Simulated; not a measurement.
# How long does CCSD(T) take for B2NH2?

B2NH2 (SMILES [B]1BN1) has 5 atoms, and is taken here as neutral and with spin multiplicity 2. A run at the CCSD(T)/def2-TZVP level (105 basis functions) needed 15 s, on 2 threads of an Arm Neoverse N1. Every run below took under a minute.

Neighbour distances: B–N 1.38 to 1.41 Å, B–B 1.58 Å, N–H 1.01 Å, B–H 1.16 Å. Single points, computed with an electronic-structure code. Settings: unrestricted. Each run used 2 threads of an Arm Neoverse N1.
- r²SCAN-D4 (def2-SVP, 52 functions; no search from other starts): 1.7 s; energy −105.42897 hartree
- HF (STO-3G, 17 functions): 0.12 s; energy −103.56411 hartree

No cost ratio is given, since the runs differ in settings.

Another geometry was used too. Neighbour distances: B–N 1.39 to 1.41 Å, B–B 1.62 Å, N–H 1.01 Å, B–H 1.18 Å. Single point, run with an electronic-structure code. Settings: def2-TZVP (105 functions); unrestricted. CCSD(T) (3 frozen orbitals) took 15 s on 2 threads of an Arm Neoverse N1. Result: energy −105.35587 hartree, correlation energy −0.40074 hartree.

The CCSD(T)/def2-TZVP run was launched with `dft run input.yaml --threads 2 --pin off --max-ram 4350MiB --events-out events.jsonl --progress --plain --runs-dir runs`.

Each time is the wall time of a single run on a host shared with other jobs, which makes it rough. The program was a development build of December 2026, and later builds may differ in speed. Unless noted, its times include a search for a lower state from other starts. The results hold for the settings shown, and need not be converged.
